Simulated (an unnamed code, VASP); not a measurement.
# KAsO3: results and run times by method

The system is a crystal of composition KAsO3. A relaxation of cell and atoms at the r²SCAN+rVV10 level (10 atoms, 4×4×4 k mesh) took 56 s in the unnamed code, on 4 threads of an AMD EPYC 7R43 (Zen 3).

Starting cell: 10 atoms, space group R-3c, edges of 6.963 Å, angles of 52.2°, 19.47 Å³ per atom. Relaxation of cell and atoms, computed with the unnamed code. Settings: plane waves to 500 eV with PAW; a 4×4×4 k mesh; no spin polarisation. r²SCAN+rVV10 took 56 s on 4 threads of an AMD EPYC 7R43 (Zen 3). Result: relaxed volume 18.56 Å³/atom, gap 3.43 eV.

The cell is the same as at the start above. Single point with forces and stress, computed with VASP 6.6.1. Settings: plane waves to 600 eV with PAW (As, K_sv, O); a 4×4×4 k mesh; no spin polarisation; PBEsol. Result: gap 2.84 eV, pressure 1.6 GPa, largest force 0.636 eV/Å.

The forces show that the atoms are well away from equilibrium.

The r²SCAN+rVV10 run was launched with `dft run input.yaml --threads 4 --pin off --max-ram 4608MiB --backend cpu --events-out ev --progress --plain --runs-dir out`.

Each time is the wall time of a single run on a shared host, where other jobs can slow it. The times of the unnamed code are those of a development build of December 2026. Gaps are read on the k mesh, which can miss the band edges. The results hold for the settings shown, and need not be converged.
